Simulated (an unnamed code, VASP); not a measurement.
# BaSrI4: results and run times by method

The system is a crystal of composition BaSrI4. A relaxation of cell and atoms at the r²SCAN+rVV10 level (6 atoms, 4×4×4 k mesh) took 37 min in VASP, with 1 MPI rank on an AMD EPYC (Zen 4).

Starting cell: 6 atoms, space group F-43m, edges of 7.087 Å, angles of 60°, 41.94 Å³ per atom. Relaxation of cell and atoms, computed with VASP 6.6.1. Settings: plane waves to 550 eV with PAW (Ba_sv, I, Sr_sv); a 4×4×4 k mesh; no spin polarisation. r²SCAN+rVV10 took 37 min with 1 MPI rank on an AMD EPYC (Zen 4). Result: relaxed volume 44.45 Å³/atom, no gap.

The time of r²SCAN+rVV10 includes a first relaxation with PBE, which took 2.5 min.

Starting cell: 6 atoms, space group P1, edges of 6.949, 6.939 and 7.002 Å, angles of 61.2°, 59.7° and 61.8°, 40.60 Å³ per atom. Relaxation of cell and atoms, computed with the unnamed code. Settings: plane waves to 420 eV with PAW; a 4×4×4 k mesh; no spin polarisation. PBEsol result: relaxed volume 40.67 Å³/atom, gap 1.99 eV.

Each step of the r²SCAN+rVV10 run was launched with `mpirun -np 1 vasp_std > vasp.out`.

Times are wall-clock times, each measured once on a shared host, where other jobs can slow it. The unnamed code was a development build of December 2026. Gaps are read on the k mesh, which can miss the band edges. Results belong to these settings; their convergence is not shown here.
